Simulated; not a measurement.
# How long does PBE0 take for CH4AlInO?

CH4AlInO (SMILES [CH3][AlH][O][In]) has 8 atoms, and is taken here as neutral and with spin multiplicity 3, which need not be its ground state. A run at the PBE0/def2-TZVPD level (212 basis functions) needed 91 s, on 1 thread of an Intel Xeon Platinum 8488C (Sapphire Rapids). Every run below took under five minutes.

Neighbour distances include: In–O 2.04 Å, Al–O 1.70 Å, Al–C 1.96 Å, Al–H 1.59 Å. Single point, computed with an electronic-structure code. Settings: def2-TZVPD (212 functions); unrestricted; core potential. PBE0 took 91 s on 1 thread of an Intel Xeon Platinum 8488C (Sapphire Rapids). Result: energy −548.07995 hartree.

Another geometry was used too. Neighbour distances include: In–O 2.04 Å, Al–O 1.66 Å, Al–C 2.00 Å, Al–H 1.55 Å. Single point, computed with an electronic-structure code. Settings: def2-SVP (92 functions); unrestricted; no search from other starts; core potential. r²SCAN-D4 took 6.0 s on 1 thread of an Intel Xeon Platinum 8488C (Sapphire Rapids). Result: energy −548.07764 hartree.

The PBE0/def2-TZVPD run was launched with `dft run input.yaml --threads 1 --pin off --max-ram 2610MiB --events-out events.jsonl --progress --plain --runs-dir runs`.

Times are wall-clock times, each measured once on a shared host, where other jobs can slow it. The times of the program are those of a development build of December 2026. Unless noted, its times include a search for a lower state from other starts. The results hold for the settings shown, and need not be converged.
